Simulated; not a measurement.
# How long does B3LYP take for AlH2OCl2F?

AlH2OCl2F has 7 atoms, and is taken here as neutral and with spin multiplicity 1. A geometry optimisation at the B3LYP-D4/6-31G level (61 basis functions) finished in 74 s, on 1 thread of an Arm Neoverse V1. Every run below took under five minutes.

Neighbour distances at the start: Al–Cl 2.16 to 2.18 Å, Al–O 1.81 Å, F–H 0.93 Å, O–H 0.97 Å. No bond of normal length joins AlHOCl2 and HF, which come within 2.26 Å. Geometry optimisation, run with an electronic-structure code. Settings: 6-31G (61 functions). B3LYP-D4 took 74 s on 1 thread of an Arm Neoverse V1. Result: energy −1339.25457 hartree, dipole 6.85 D.

Neighbour distances at the start: Al–Cl 2.09 to 2.10 Å, Al–O 1.76 Å, F–H 0.94 Å, O–H 0.97 Å. No bond of normal length joins AlHOCl2 and HF, which come within 2.20 Å. Geometry optimisation, computed with an electronic-structure code. Settings: def2-SVP (92 functions). PBE took 40 s on 2 threads of an Arm Neoverse V1. Result: energy −1338.15783 hartree, dipole 4.78 D.

The B3LYP-D4/6-31G run was launched with `dft run input.yaml --threads 1 --pin off --max-ram 2048MiB --backend cpu --events-out ev --progress --plain --runs-dir out`.

Times are wall-clock times, each measured once on a shared host, where other jobs can slow it. The times of the program are those of a development build of December 2026. Unless noted, its times include a search for a lower state from other starts. The results hold for the settings shown, and need not be converged.
